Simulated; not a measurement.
# The cost of calculations on C3HF3

C3HF3 (SMILES FC#CC(F)F) has 7 atoms, and is taken here as neutral and with spin multiplicity 1. A run at the r²SCAN-D4/def2-SVP level (89 basis functions) took 4.8 s, on 1 thread of an AMD EPYC (Zen 3). Every run below took under ten seconds.

Neighbour distances: C–F 1.27 to 1.35 Å, C–C 1.20 to 1.45 Å, C–H 1.10 Å. Single points, run with an electronic-structure code. Hardware for each run: 1 thread of an AMD EPYC (Zen 3).

| Method | Basis | Energy (hartree) | Wall time | Notes |
| --- | --- | --- | --- | --- |
| r²SCAN-D4 | def2-SVP (89 functions) | −413.82122 | 4.8 s | no search from other starts |
| HF | STO-3G (31 functions) | −406.79162 | 0.75 s |  |

No ratio is drawn from the two times, since the runs differ in settings.

The r²SCAN-D4/def2-SVP run was launched with `dft run input.yaml --threads 1 --pin off --max-ram 2610MiB --events-out events.jsonl --progress --plain --runs-dir runs`.

Times are wall-clock times, each measured once on a shared host, where other jobs can slow it. The program was a development build of December 2026, and later builds may differ in speed. Unless noted, its times include a search for a lower state from other starts. Results belong to these settings; their convergence is not shown here.
